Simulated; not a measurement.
# LuSc: results and run times by method

The system is a crystal of composition LuSc. A run at the r²SCAN level (2 atoms, 18×18×8 k mesh) finished in 42 s, on 1 thread of an Intel Xeon at 2.7 GHz. Every run below took under five minutes.

Cell: 2 atoms, space group P-6m2, edges of 3.419, 3.419 and 5.304 Å, angles of 90°, 90° and 120°, 26.85 Å³ per atom. Single points with forces and stress, computed with an electronic-structure code. Settings: an 18×18×8 k mesh; no spin polarisation. Each one ran with 1 thread of an Intel Xeon at 2.7 GHz.
- PBE (plane waves to 420 eV with PAW; also bands on a path, DOS, Bader charges, populations and fields on a grid): 67 s; no gap, pressure 0.0 GPa
- r²SCAN (plane waves to 500 eV with PAW): 42 s; no gap, pressure 0.1 GPa

No cost ratio is given, since the runs differ in settings.

The r²SCAN run was launched with `dft run input.yaml --threads 1 --pin off --max-ram 2560MiB --backend cpu --events-out ev --progress --plain --runs-dir out`.

Each time is the wall time of a single run on a host shared with other jobs, which makes it rough. The times of the program are those of a development build of December 2026. Results belong to these settings; their convergence is not shown here.
